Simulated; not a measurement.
# C11H14N4: results and run times by method

C11H14N4 has 29 atoms, and is taken here with a charge of +1 and with spin multiplicity 2. A run at the PBE0-D4/def2-SVP level (280 basis functions) needed 24 s, on 4 threads of an Arm Neoverse V1.

Neighbour distances: C–N 1.18 to 1.54 Å, C–C 1.37 to 1.53 Å, C–H 1.10 to 1.11 Å. Single points, run with an electronic-structure code. Settings: def2-SVP (280 functions); unrestricted; no search from other starts. Hardware for each run: 4 threads of an Arm Neoverse V1.
- PBE-D4 (started from an earlier run): 12 s; energy −645.01722 hartree
- PBE0-D4: 24 s; energy −645.04569 hartree

No cost ratio is given, since the runs differ in settings.

The PBE0-D4 run was launched with `dft run in.yaml --threads 4 --pin off --events-out ev --progress --plain --max-ram 6963MiB`.

Times are wall-clock times, each measured once on a shared host, where other jobs can slow it. The program was a development build of December 2026, and later builds may differ in speed. Results belong to these settings; their convergence is not shown here.
